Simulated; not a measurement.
# Timings for C2H4OSe: BHLYP and PBE0-DH

C2H4OSe has 8 atoms, and is taken here with a charge of +1 and with spin multiplicity 2. A run at the PBE0-DH/def2-SVP level (94 basis functions) needed 11 s, on 2 threads of an Arm Neoverse V2.

Neighbour distances: C–Se 1.97 Å, C–O 1.41 Å, C–H 1.09 Å. Single points, computed with an electronic-structure code. Settings: unrestricted; density fitting. Hardware for each run: 2 threads of an Arm Neoverse V2.
- BHLYP (ANO-RCC-VTZP, 189 functions): 21 s; energy −2583.40108 hartree
- PBE0-DH (def2-SVP, 94 functions; 12 frozen orbitals; also forces): 11 s; energy −2554.03895 hartree

No ratio is drawn from the two times, since the runs differ in settings.

The PBE0-DH/def2-SVP run was launched with `dft run in.yaml --threads 2 --pin off --events-out ev --progress --plain --max-ram 4352MiB`.

Times are wall-clock times, each measured once on a shared host, where other jobs can slow it. The program was a development build of December 2026, and later builds may differ in speed. Unless noted, its times include a search for a lower state from other starts. Results belong to these settings; their convergence is not shown here.
